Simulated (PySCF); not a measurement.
# How long does B3LYP take for C20H24O2?

C20H24O2 has 46 atoms, and is taken here as neutral and with spin multiplicity 1. An NMR calculation at the B3LYP/pcSseg-1 level (494 basis functions) needed 4.7 min in PySCF, on 2 threads of an Intel Xeon at 2.5 GHz. Every run below took under five minutes.

Neighbour distances: C–O 1.41 to 1.42 Å, C–C 1.52 to 1.54 Å, C–H 1.09 to 1.10 Å. NMR calculations, run with PySCF 2.14.0 (with in-house routines). Settings: pcSseg-1 (494 functions); density fitting.
- KT3: 50 s on 2 threads of an Arm Neoverse V1; mean C shielding 134.9 ppm, mean H shielding 29.77 ppm, HOMO–LUMO gap 5.29 eV
- B3LYP: 4.7 min on 2 threads of an Intel Xeon at 2.5 GHz; mean C shielding 131.5 ppm, mean H shielding 29.96 ppm, HOMO–LUMO gap 6.97 eV

No cost ratio is given, since the runs differ in hardware.

Each time is the wall time of a single run on a shared host, where other jobs can slow it. The results hold for the settings shown, and need not be converged.
